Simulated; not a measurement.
# C5H8N2O at 3 levels of theory: results, times and hardware

C5H8N2O (SMILES N#CCCCC(N)=O) has 16 atoms, and is taken here as neutral and with spin multiplicity 1. A run at the CCSD(T)/def2-SVP level (152 basis functions) needed 37 s, on 4 threads of an Arm Neoverse V2. Every run below took under a minute.

Neighbour distances include: C–O 1.22 Å, C–N 1.16 to 1.36 Å, C–C 1.46 to 1.54 Å, N–H 1.01 Å. Single points, computed with an electronic-structure code. Hardware for each run: 4 threads of an Arm Neoverse V2.
- MP2 (def2-TZVPP, 360 functions; 8 frozen orbitals): 8.4 s; energy −379.37404 hartree, correlation energy −1.44386 hartree
- CCSD(T) (def2-SVP, 152 functions; 8 frozen orbitals): 37 s; energy −378.76924 hartree, correlation energy −1.27294 hartree

No cost ratio is given, since the runs differ in settings.

Another geometry was used too. Neighbour distances include: C–O 1.21 Å, C–N 1.14 to 1.35 Å, C–C 1.44 to 1.53 Å, N–H 1.00 to 1.01 Å. Single point, run with an electronic-structure code. Settings: def2-SVP (152 functions); no search from other starts. r²SCAN-D4 took 1.7 s on 4 threads of an Arm Neoverse V2. Result: energy −379.58923 hartree.

The CCSD(T)/def2-SVP run was launched with `dft run input.yaml --threads 4 --pin off --max-ram 7830MiB --events-out events.jsonl --progress --plain --runs-dir runs`.

Each time is the wall time of a single run on a shared host, where other jobs can slow it. The program was a development build of December 2026, and later builds may differ in speed. Unless noted, its times include a search for a lower state from other starts. The results hold for the settings shown, and need not be converged.
